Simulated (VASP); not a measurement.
# IrRhO2: results and run times by method

The system is a crystal of composition IrRhO2. A run at the HSE06 level (4 atoms, 4×5×2 k mesh) needed 57 min in VASP, with 1 MPI rank on an Intel Xeon.

Cell: 4 atoms, space group R-3m, edges of 3.104, 3.104 and 6.047 Å, angles of 104.9°, 90° and 120°, 12.04 Å³ per atom. Single points with forces and stress, computed with VASP 6.6.1. Settings: plane waves to 520 eV with PAW (Ir, O, Rh_pv); no spin polarisation.

| Method | k mesh | Gap (eV) | Pressure (GPa) | Largest force (eV/Å) | Wall time | Hardware | Notes |
| --- | --- | --- | --- | --- | --- | --- | --- |
| PBE | 10×10×10 | none | 5.3 | 0.450 | 4.1 min | 1 MPI rank, AMD EPYC 7R13 (Zen 3) |  |
| HSE06 | 4×5×2 | none | −3.2 | 1.395 | 57 min | 1 MPI rank, Intel Xeon | symmetry off |

No cost ratio is given, since the runs differ in hardware and settings. The time of HSE06 includes a first step with PBE, which took 20 s.

Each step of the HSE06 run was launched with `mpirun -np 1 vasp_std > vasp.out`.

Each time is the wall time of a single run on a host shared with other jobs, which makes it rough. The 4×5×2 mesh is coarse, and a denser one would cost more. Results belong to these settings; their convergence is not shown here.
